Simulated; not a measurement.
# Si31C32Se: results and run times by method

The system is a supercell of composition Si31C32Se. A run at the HSE06 level (64 atoms, 1×1×1 shifted k mesh) took 2.2 min, on 7 threads of an Arm Neoverse V2.

Cell: 64 atoms, edges of 8.714 Å, angles of 90°, 10.34 Å³ per atom. Single point with forces, populations and analysis of states, computed with an electronic-structure code. Settings: plane waves to 420 eV with PAW; a 1×1×1 shifted k mesh; no spin polarisation; symmetry off. HSE06 took 2.2 min on 7 threads of an Arm Neoverse V2. Result: largest force 0.205 eV/Å.

At one k point in this cell, the results of HSE06 may be off.

Starting cell: 64 atoms, edges of 8.714 Å, angles of 90°, 10.34 Å³ per atom. Its atoms' positions may differ from those above. Relaxation of the atoms, run with an electronic-structure code. Further output: populations. Settings: plane waves to 420 eV with PAW; a 1×1×1 shifted k mesh; no spin polarisation; symmetry off. PBEsol took 36 s on 7 threads of an Arm Neoverse V2. Result: gap 0.72 eV.

The HSE06 run was launched with `dft run in.yaml --threads 7 --pin off --max-ram 13300MiB --runs-dir r --events-out ev --progress --plain`.

Each time is the wall time of a single run on a shared host, where other jobs can slow it. The times of the program are those of a development build of December 2026. Gaps lie between the cell's highest filled and lowest empty level on the k mesh. The 1×1×1 mesh is coarse, and a denser one would cost more. The results hold for the settings shown, and need not be converged.
